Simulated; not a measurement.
C3H7ClMg: results and run times by method

C3H7ClMg (SMILES C[CH](C)[Mg][Cl]) has 12 atoms, and is taken here as neutral and with spin multiplicity 3, which need not be its ground state. A run at the PBE0/def2-TZVPD level (255 basis functions) finished in 8.7 s, on 2 threads of an Intel Xeon 6975P-C (Granite Rapids). Every run below took under ten seconds.

Neighbour distances: Mg–Cl 2.21 Å, Mg–C 2.11 Å, C–C 1.53 Å, C–H 1.10 to 1.11 Å. Single point, run with an electronic-structure code. Settings: def2-TZVPD (255 functions); unrestricted. PBE0 took 8.7 s on 2 threads of an Intel Xeon 6975P-C (Granite Rapids). Result: energy −778.38853 hartree.

Another geometry was used too. Neighbour distances: Mg–Cl 2.18 Å, Mg–C 2.12 Å, C–C 1.52 Å, C–H 1.09 Å. Single point, computed with an electronic-structure code. Settings: def2-SVP (113 functions); unrestricted; no search from other starts. r²SCAN-D4 took 2.2 s on 2 threads of an Intel Xeon 6975P-C (Granite Rapids). Result: energy −778.34002 hartree.

The PBE0/def2-TZVPD run was launched with:
    dft run input.yaml --threads 2 --pin off --max-ram 5220MiB --events-out events.jsonl --progress --plain --runs-dir runs

Each time is the wall time of a single run on a host shared with other jobs, which makes it rough. The program was a development build of December 2026, and later builds may differ in speed. Unless noted, its times include a search for a lower state from other starts. Results belong to these settings; their convergence is not shown here.
